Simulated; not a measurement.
Timings for Sn24Se24F: PBE, HSE06 and more

The system is a supercell of composition Sn24Se24F. A run at the HSE06 level (49 atoms, 1×1×1 shifted k mesh) finished in 93 s, on one NVIDIA H100 GPU and 2 threads of an AMD EPYC 7R13 (Zen 3). Every run below took under five minutes.

Cell: 49 atoms, edges of 11.812, 12.624 and 9.117 Å, angles of 90°, 27.74 Å³ per atom. Single points with forces, run with an electronic-structure code. Settings: spin-polarised; total moment held. Each one ran with one NVIDIA H100 GPU and 2 threads of an AMD EPYC 7R13 (Zen 3).

Method  Basis                         k mesh         Gap (eV)  Largest force (eV/Å)  Net moment (μB)  Wall time
PBE     PAW (an earlier set), 420 eV  2×2×2 shifted  0.02      0.102                 1.00             7.0 s
r²SCAN  PAW (an earlier set), 500 eV  1×1×1 shifted  0.08      0.443                 1.00             5.2 s
HSE06   PAW (an earlier set), 420 eV  1×1×1 shifted  0.25      0.406                 1.00             93 s

No ratio to PBE is drawn for r²SCAN or HSE06, since the runs differ in settings. At one k point in this cell, the results of HSE06 may be off.

Times are wall-clock times, each measured once on a shared host, where other jobs can slow it. Other jobs may have used the GPU too. The times of the program are those of a development build of December 2026. With spin, its times can include a search for a lower state. Gaps lie between the cell's highest filled and lowest empty level on the k mesh. The results hold for the settings shown, and need not be converged.
